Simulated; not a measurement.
# What PBE and CCSD(T) cost for C3H4O

C3H4O has 8 atoms, and is taken here with a charge of +1 and with spin multiplicity 2. A run at the CCSD(T)/def2-QZVPP level (348 basis functions) took 36 s, on one NVIDIA H100 GPU and 2 threads of an AMD EPYC 7R13 (Zen 3). Every run below took under five minutes.

Neighbour distances: C–O 1.41 Å, C–C 1.20 to 1.46 Å, O–H 0.96 Å, C–H 1.06 to 1.10 Å. Single points, computed with an electronic-structure code. Settings: unrestricted.

| Method | Basis | Energy (hartree) | Correlation energy (hartree) | Wall time | Hardware | Notes |
| --- | --- | --- | --- | --- | --- | --- |
| PBE-D4 | def2-TZVPP (180 functions) | −191.34738 | – | 3.0 s | 4 threads, Arm Neoverse V1 |  |
| r²SCAN-D4 | def2-TZVPP (180 functions) | −191.46441 | – | 6.5 s | 4 threads, Arm Neoverse V1 |  |
| B3LYP-D4 | def2-TZVPP (180 functions) | −191.57853 | – | 5.5 s | 4 threads, Arm Neoverse V1 |  |
| PBE0-D4 | def2-TZVPP (180 functions) | −191.34241 | – | 4.3 s | 4 threads, Arm Neoverse V1 |  |
| ωB97M-V | def2-TZVPP (180 functions) | −191.48462 | – | 20 s | 4 threads, Arm Neoverse V1 |  |
| B2PLYP | def2-TZVPP (180 functions) | −191.40318 | – | 9.0 s | 4 threads, Arm Neoverse V1 | 4 frozen orbitals |
| MP2 | def2-QZVPP (348 functions) | −191.15589 | −0.69579 | 50 s | 4 threads, Arm Neoverse V1 | 4 frozen orbitals |
| CCSD(T) | def2-TZVPP (180 functions) | −191.16419 | −0.71269 | 2.1 min | 4 threads, Arm Neoverse V1 | 4 frozen orbitals |
| CCSD(T) | def2-QZVPP (348 functions) | −191.21528 | −0.75518 | 36 s | 1 × NVIDIA H100 + 2 threads, AMD EPYC 7R13 (Zen 3) | 4 frozen orbitals |

No ratio to PBE-D4/def2-TZVPP is drawn for the higher levels, because of different hardware or settings or searches for a lower state. MP2/def2-QZVPP gives 92 % of the correlation energy of CCSD(T)/def2-QZVPP. The T1 diagnostic reaches 0.047, so coupled cluster is less dependable here than usual.

The CCSD(T)/def2-QZVPP run was launched with `dft run in.yaml --threads 2 --pin off --events-out ev --progress --plain --max-ram 20480MiB --backend cuda --devices 0, --max-vram 18GiB`.

Times are wall-clock times, each measured once on a shared host, where other jobs can slow it. Other jobs may have used the GPU too. The times of the program are those of a development build of December 2026. Unless noted, its times include a search for a lower state from other starts. Results belong to these settings; their convergence is not shown here.
